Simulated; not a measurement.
# How long does CCSD(T) take for Al2H2Br2F2?

Al2H2Br2F2 has 8 atoms, and is taken here as neutral and with spin multiplicity 1. A run at the CCSD(T)/def2-SVP level (138 basis functions) needed 47 s, on 2 threads of an Arm Neoverse V1. Every run below took under a minute.

Neighbour distances: Al–Br 2.22 to 2.24 Å, Al–Al 2.70 Å, Al–F 1.66 to 1.84 Å, Al–H 1.56 to 1.76 Å. Single points, run with an electronic-structure code. Each run used 2 threads of an Arm Neoverse V1.
- MP2 (def2-TZVPP, 270 functions; 30 frozen orbitals): 14 s; energy −5830.36939 hartree, correlation energy −1.21062 hartree
- CCSD(T) (def2-SVP, 138 functions; 30 frozen orbitals): 47 s; energy −5829.10513 hartree, correlation energy −1.00249 hartree

No ratio is drawn from the two times, since the runs differ in settings.

The CCSD(T)/def2-SVP run was launched with `dft run input.yaml --threads 2 --pin off --max-ram 6090MiB --events-out events.jsonl --progress --plain --runs-dir runs`.

Times are wall-clock times, each measured once on a host shared with other jobs, which makes it rough. The times of the program are those of a development build of December 2026. Unless noted, its times include a search for a lower state from other starts. Results belong to these settings; their convergence is not shown here.
